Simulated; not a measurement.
# Timings for C4H2Li: HF and r²SCAN

C4H2Li has 7 atoms, and is taken here with a charge of −1 and with spin multiplicity 1. A run at the r²SCAN-D4/def2-SVPD level (108 basis functions) finished in 1.5 s, on 2 threads of an Arm Neoverse V2. Every run below took under ten seconds.

Neighbour distances: C–C 1.24 to 1.61 Å, Li–C 2.02 to 2.23 Å, C–H 1.08 Å, Li–H 1.45 Å. Single points, run with an electronic-structure code. Hardware for each run: 2 threads of an Arm Neoverse V2.

| Method | Basis | Energy (hartree) | Wall time | Notes |
| --- | --- | --- | --- | --- |
| r²SCAN-D4 | def2-SVPD (108 functions) | −160.72342 | 1.5 s | no search from other starts |
| HF | STO-3G (27 functions) | −157.76225 | 0.08 s |  |

No cost ratio is given, since the runs differ in settings.

The r²SCAN-D4/def2-SVPD run was launched with `dft run input.yaml --threads 2 --pin off --max-ram 4350MiB --events-out events.jsonl --progress --plain --runs-dir runs`.

Times are wall-clock times, each measured once on a shared host, where other jobs can slow it. The program was a development build of December 2026, and later builds may differ in speed. Unless noted, its times include a search for a lower state from other starts. Results belong to these settings; their convergence is not shown here.
